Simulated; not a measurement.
# How long does HSE06 take for Si62N?

The system is a supercell of composition Si62N with a charge of +1 per cell. A run at the HSE06 level (63 atoms, 1×1×1 shifted k mesh) finished in 91 s, on one NVIDIA H100 GPU and 2 threads of an AMD EPYC 7R13 (Zen 3). Every run below took under five minutes.

Cell: 63 atoms, edges of 10.866 Å, angles of 90°, 20.36 Å³ per atom. Single points with forces, populations and analysis of states, run with an electronic-structure code. Settings: a 1×1×1 shifted k mesh; no spin polarisation; symmetry off. Each run used one NVIDIA H100 GPU and 2 threads of an AMD EPYC 7R13 (Zen 3).
- LDA (plane waves to 420 eV with PAW): 26 s; gap 0.98 eV, largest force 0.123 eV/Å
- PBE (plane waves to 420 eV with PAW): 28 s; gap 1.01 eV, largest force 0.122 eV/Å
- r²SCAN (plane waves to 500 eV with PAW): 31 s; gap 1.13 eV, largest force 0.064 eV/Å
- HSE06 (plane waves to 420 eV with PAW): 91 s; gap 1.49 eV, largest force 0.075 eV/Å

No ratio to PBE is drawn for r²SCAN or HSE06, because of different settings or a GPU on a shared host. From PBE to HSE06 the gap goes from 1.01 to 1.49 eV. At one k point in this cell, the results of HSE06 may be off.

The HSE06 run was launched with `dft run in.yaml --threads 2 --pin off --max-ram 30400MiB --runs-dir r --events-out ev --progress --plain --backend cuda --devices 0, --max-vram 18GiB`.

Each time is the wall time of a single run on a host shared with other jobs, which makes it rough. Other jobs may have used the GPU too. The times of the program are those of a development build of December 2026. Gaps lie between the cell's highest filled and lowest empty level on the k mesh. Results belong to these settings; their convergence is not shown here.
